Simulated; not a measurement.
# Timings for B3SiHBr: HF and r²SCAN

B3SiHBr (SMILES [Si]B[B][B]Br) has 6 atoms, and is taken here as neutral and with spin multiplicity 2. A run at the r²SCAN-D4/def2-SVP level (97 basis functions) took 8.7 s, on 2 threads of an Arm Neoverse V1.

Neighbour distances: B–Br 1.87 Å, B–Si 1.93 Å, B–B 1.48 to 1.54 Å, B–H 1.18 Å. Single points, run with an electronic-structure code. Settings: unrestricted. Each run used 2 threads of an Arm Neoverse V1.

| Method | Basis | Energy (hartree) | Wall time | Notes |
| --- | --- | --- | --- | --- |
| r²SCAN-D4 | def2-SVP (97 functions) | −2938.10827 | 8.7 s | no search from other starts |
| HF | STO-3G (43 functions) | −2903.78336 | 4.2 s |  |

No cost ratio is given, since the runs differ in settings. ⟨S²⟩ of the unrestricted determinant reaches 1.57, against 0.75 for a pure spin state.

The r²SCAN-D4/def2-SVP run was launched with `dft run input.yaml --threads 2 --pin off --max-ram 4350MiB --events-out events.jsonl --progress --plain --runs-dir runs`.

Times are wall-clock times, each measured once on a host shared with other jobs, which makes it rough. The program was a development build of December 2026, and later builds may differ in speed. Unless noted, its times include a search for a lower state from other starts. The results hold for the settings shown, and need not be converged.
